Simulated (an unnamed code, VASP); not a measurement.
LaYO3: results and run times by method

The system is a crystal of composition LaYO3. A run at the HSE06 level (5 atoms, 4×4×4 k mesh) finished in 23 s in the unnamed code, on one NVIDIA H100 GPU and 2 threads of an AMD EPYC 7R13 (Zen 3).

Cell: 5 atoms, space group Pm-3m, edges of 4.295 Å, angles of 90°, 15.84 Å³ per atom. Single points with forces and stress, run with the unnamed code. Settings: no spin polarisation.

Method  Basis        k mesh  Gap (eV)  Pressure (GPa)  Wall time  Hardware                                            Notes
PBE     PAW, 420 eV  6×6×6   1.96      2.1             1.8 s      2 threads, AMD EPYC 7R13 (Zen 3)                    also bands on a path
r²SCAN  PAW, 500 eV  4×4×4   2.44      0.0             3.1 s      4 threads, Arm Neoverse N1                          also fields on a grid
HSE06   PAW, 420 eV  4×4×4   3.44      −1.2            23 s       1 × NVIDIA H100 + 2 threads, AMD EPYC 7R13 (Zen 3)  also bands on a path and fields on a grid
PBE0    PAW, 420 eV  4×4×4   4.17      −1.2            23 s       1 × NVIDIA H100 + 2 threads, AMD EPYC 7R13 (Zen 3)  also bands on a path

No ratio to PBE is drawn for r²SCAN, HSE06 or PBE0, since the runs differ in hardware and settings.

The cell is the same as above. Single points, run with VASP 6.6.1.

Method   Basis                      k mesh  Gap (eV)  Pressure (GPa)  Hardware                                                 Notes
PBE+SOC  PAW (La, O, Y_sv), 600 eV  6×6×6   –         1.8             1 MPI rank, Intel Xeon Platinum 8488C (Sapphire Rapids)  noncollinear spin; also populations and fields on a grid
r²SCAN   PAW (La, O, Y_sv), 520 eV  4×4×4   2.52      −0.1            1 MPI rank, Intel Xeon 6975P-C (Granite Rapids)          no spin polarisation
HSE06    PAW (La, O, Y_sv), 520 eV  4×4×4   3.45      −1.5            1 MPI rank, Intel Xeon 6975P-C (Granite Rapids)          PRECFOCK = Fast; no spin polarisation

Starting cell: 5 atoms, space group Pm-3m, edges of 4.318 Å, angles of 90°, 16.10 Å³ per atom. Relaxations of cell and atoms, computed with the unnamed code. Settings: a 6×6×6 k mesh; no spin polarisation. Each one ran with 2 threads of an AMD EPYC 7R13 (Zen 3).

Method  Basis        Relaxed volume (Å³/atom)  Gap (eV)  Wall time
PBEsol  PAW, 420 eV  15.56                     2.01      7.8 s
r²SCAN  PAW, 500 eV  15.84                     2.44      7.3 s

No ratio is drawn from the two times, since the runs differ in settings.

The r²SCAN (unnamed code, relaxation) run was launched with:
    dft run input.yaml --threads 2 --pin off --max-ram 20275MiB --backend cpu --events-out ev --progress --plain --runs-dir out

Times are wall-clock times, each measured once on a shared host, where other jobs can slow it. Other jobs may have used the GPU too. The times of the unnamed code are those of a development build of December 2026. Gaps are read on the k mesh, which can miss the band edges. Results belong to these settings; their convergence is not shown here.
